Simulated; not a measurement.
# NiCl2 at 2 levels of theory: results, times and hardware

The system is a crystal of composition NiCl2. A relaxation of cell and atoms at the r²SCAN level (3 atoms, 6×6×4 k mesh) took 2.5 min, on 1 thread of an Arm Neoverse V2.

Starting cell: 3 atoms, space group P6/mmm, edges of 3.997, 3.997 and 4.316 Å, angles of 90°, 90° and 120°, 19.91 Å³ per atom. Relaxations of cell and atoms, computed with an electronic-structure code. Further output: populations. Settings: a 6×6×4 k mesh; spin-polarised.
- PBE (plane waves to 420 eV with PAW): 30 s on 1 thread of an Intel Xeon 6975P-C (Granite Rapids); relaxed volume 19.71 Å³/atom, no gap, net moment 1.54 μB
- r²SCAN (plane waves to 500 eV with PAW): 2.5 min on 1 thread of an Arm Neoverse V2; relaxed volume 19.97 Å³/atom, no gap, net moment 1.96 μB

No cost ratio is given, since the runs differ in hardware and settings.

The r²SCAN run was launched with `dft run input.yaml --threads 1 --pin off --max-ram 3072MiB --backend cpu --events-out ev --progress --plain --runs-dir out`.

Times are wall-clock times, each measured once on a host shared with other jobs, which makes it rough. The program was a development build of December 2026, and later builds may differ in speed. Some runs may not have reached the lowest state. The results hold for the settings shown, and need not be converged.
